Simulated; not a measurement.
# BSiH4F at 2 levels of theory: results, times and hardware

BSiH4F (SMILES B[SiH2]F) has 7 atoms, and is taken here as neutral and with spin multiplicity 3, which need not be its ground state. A run at the RPA@HF/def2-TZVP level (123 basis functions) took 0.60 s, on 2 threads of an Intel Xeon Platinum 8488C (Sapphire Rapids). Every run below took under ten seconds.

Neighbour distances: Si–F 1.61 Å, B–Si 2.00 Å, Si–H 1.49 Å, B–H 1.19 to 1.20 Å. Single point, computed with an electronic-structure code. Settings: def2-TZVP (123 functions); unrestricted; density fitting. RPA@HF (7 frozen orbitals) took 0.60 s on 2 threads of an Intel Xeon Platinum 8488C (Sapphire Rapids). Result: energy −415.92331 hartree, correlation energy −0.56918 hartree.

Another geometry was used too. Neighbour distances: Si–F 1.79 Å, B–Si 1.96 Å, Si–H 1.36 to 1.53 Å, B–H 1.17 to 1.21 Å. The geometry need not be a minimum. Single point with forces, computed with an electronic-structure code. Settings: def2-TZVP (123 functions); unrestricted. LC-ωPBE took 1.6 s on 2 threads of an Intel Xeon Platinum 8488C (Sapphire Rapids). Result: energy −416.34978 hartree, dipole 2.59 D.

The RPA@HF run was launched with `dft run in.yaml --threads 2 --pin off --events-out ev --progress --plain --max-ram 4352MiB`.

Times are wall-clock times, each measured once on a shared host, where other jobs can slow it. The times of the program are those of a development build of December 2026. Unless noted, its times include a search for a lower state from other starts. The results hold for the settings shown, and need not be converged.
